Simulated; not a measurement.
# The cost of calculations on CHOSi2

CHOSi2 (SMILES [O-][Si]1=[Si]=C1) has 5 atoms, and is taken here with a charge of −1 and with spin multiplicity 1. A run at the CCSD(T)/def2-SVPD level (99 basis functions) needed 5.7 s, on 1 thread of an Intel Xeon 6975P-C (Granite Rapids).

Neighbour distances: Si–Si 2.27 Å, Si–O 1.58 Å, Si–C 1.77 to 1.85 Å, C–H 1.10 Å. Single points, computed with an electronic-structure code. Each run used 1 thread of an Intel Xeon 6975P-C (Granite Rapids).
- PBE0 (def2-TZVPD, 172 functions; also forces): 3.9 s; energy −692.62431 hartree, HOMO–LUMO gap 3.79 eV
- MP2 (def2-TZVPPD, 190 functions; 12 frozen orbitals): 3.9 s; energy −691.84515 hartree, correlation energy −0.63019 hartree
- CCSD(T) (def2-SVPD, 99 functions; 12 frozen orbitals): 5.7 s; energy −691.45282 hartree, correlation energy −0.57425 hartree

No ratio to PBE0/def2-TZVPD is drawn for MP2/def2-TZVPPD or CCSD(T)/def2-SVPD, since the runs differ in settings.

Another geometry was used too. Neighbour distances: Si–Si 2.26 Å, Si–O 1.55 Å, Si–C 1.82 to 1.83 Å, C–H 1.10 Å. Single point, run with an electronic-structure code. Settings: def2-SVPD (99 functions); no search from other starts. r²SCAN-D4 took 1.3 s on 1 thread of an Intel Xeon 6975P-C (Granite Rapids). Result: energy −692.55254 hartree, HOMO–LUMO gap 2.32 eV.

The highest filled level lies above zero in at least one run, where the extra charge is then held only by the finite basis.

The CCSD(T)/def2-SVPD run was launched with `dft run input.yaml --threads 1 --pin off --max-ram 2610MiB --events-out events.jsonl --progress --plain --runs-dir runs`.

Each time is the wall time of a single run on a host shared with other jobs, which makes it rough. The times of the program are those of a development build of December 2026. Unless noted, its times include a search for a lower state from other starts. The results hold for the settings shown, and need not be converged.
